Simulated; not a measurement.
# What PBE and CCSD(T) cost for B3NH10

B3NH10 has 14 atoms, and is taken here as neutral and with spin multiplicity 1. A run at the CCSD(T)/def2-TZVPP level (264 basis functions) needed 7.0 min, on 4 threads of an Arm Neoverse V1, building on an earlier run. Every run below took under ten minutes.

Neighbour distances: B–N 1.61 Å, B–B 1.73 to 1.83 Å, N–H 1.02 Å, B–H 1.21 to 1.34 Å. Single points, run with an electronic-structure code. Settings: no search from other starts. Each run used 4 threads of an Arm Neoverse V1.

| Method | Basis | Energy (hartree) | Correlation energy (hartree) | HOMO–LUMO gap (eV) | Wall time | Notes |
| --- | --- | --- | --- | --- | --- | --- |
| PBE-D4 | def2-TZVP (184 functions) | −135.15542 | – | 5.68 | 1.4 s | started from an earlier run |
| revPBE-D4 | def2-TZVP (184 functions) | −135.35012 | – | 5.72 | 1.5 s | started from an earlier run |
| r²SCAN-D4 | def2-TZVP (184 functions) | −135.27484 | – | 6.75 | 2.6 s | started from an earlier run |
| HF | 6-31G (56 functions) | −134.21278 | – | 15.26 | 0.20 s |  |
| BHLYP-D4 | def2-TZVP (184 functions) | −135.28349 | – | 9.78 | 1.7 s | started from an earlier run |
| HSE06-D4 | def2-TZVP (184 functions) | −135.17891 | – | 7.12 | 1.8 s | started from an earlier run |
| ωB97M-V | def2-TZVP (184 functions) | −135.26228 | – | 11.63 | 5.5 s | started from an earlier run |
| PBE-QIDH | def2-TZVP (184 functions) | −135.15484 | – | – | 2.7 s | 4 frozen orbitals; started from an earlier run |
| MP2 | def2-TZVP (184 functions) | −134.93097 | −0.59866 | – | 1.3 s | 4 frozen orbitals; started from an earlier run |
| RPA@PBE | def2-TZVP (184 functions) | −135.35311 | −1.05942 | – | 3.1 s | 4 frozen orbitals; started from an earlier run |
| CCSD(T) | def2-TZVPP (264 functions) | −135.03927 | −0.70321 | – | 7.0 min | 4 frozen orbitals; started from an earlier run |

No ratio to PBE-D4/def2-TZVP is drawn for the higher levels, because of different settings or a start from an earlier run.

The CCSD(T)/def2-TZVPP run was launched with `dft run in.yaml --threads 4 --pin off --events-out ev --progress --plain --max-ram 3916MiB`.

Each time is the wall time of a single run on a shared host, where other jobs can slow it. The times of the program are those of a development build of December 2026. Results belong to these settings; their convergence is not shown here.
